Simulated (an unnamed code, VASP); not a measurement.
# What HSE06 cost for C61N2

The system is a supercell of composition C61N2 with a charge of −1 per cell. A run at the HSE06 level (63 atoms, 2×2×2 k mesh) finished in 5.3 min in the unnamed code, on 8 threads of an AMD EPYC 7R43 (Zen 3).

Cell: 63 atoms, edges of 7.143 Å, angles of 90°, 5.79 Å³ per atom. Single points with forces, populations and field gradients, run with the unnamed code. Settings: a 2×2×2 k mesh; spin-polarised; total moment held. Each run used 8 threads of an AMD EPYC 7R43 (Zen 3).

| Method | Basis | Gap (eV) | Largest force (eV/Å) | Net moment (μB) | Wall time | Notes |
| --- | --- | --- | --- | --- | --- | --- |
| LDA | PAW (an earlier set), 420 eV | 0.33 | 0.404 | 1.00 | 18 s |  |
| r²SCAN | PAW (an earlier set), 500 eV | 1.05 | 0.057 | 1.00 | 40 s | also fields on a grid |
| HSE06 | PAW (an earlier set), 420 eV | 1.76 | 0.323 | 1.00 | 5.3 min |  |

No ratio to LDA is drawn for r²SCAN or HSE06, because of different settings or possibly different states.

The cell is the same as above. Single points with forces, stress, populations and field gradients, run with VASP 6.6.1. Settings: plane waves to 520 eV with PAW (C, N); a 1×1×1 k mesh; spin-polarised; total moment held.

| Method | Largest force (eV/Å) | Net moment (μB) | Hardware | Notes |
| --- | --- | --- | --- | --- |
| PBE | 0.651 | 1.00 | 1 MPI rank, Intel Xeon |  |
| HSE06 | 0.761 | 1.00 | 1 × NVIDIA H100 + 4 MPI ranks, AMD EPYC 7R13 (Zen 3) | PRECFOCK = Fast |

The forces show that the atoms are well away from equilibrium. HSE06 includes a first step with PBE.

The HSE06 (unnamed code) run was launched with `dft run input.yaml --threads 8 --pin off --max-ram 24576MiB --backend cpu --events-out ev --progress --plain --runs-dir out`.

Each time is the wall time of a single run on a host shared with other jobs, which makes it rough. The unnamed code was a development build of December 2026, and later builds may differ in speed. With spin, its times can include a search for a lower state. Gaps lie between the cell's highest filled and lowest empty level on the k mesh. The 1×1×1 mesh is coarse, and a denser one would cost more. Some runs may not have reached the lowest state. The results hold for the settings shown, and need not be converged.
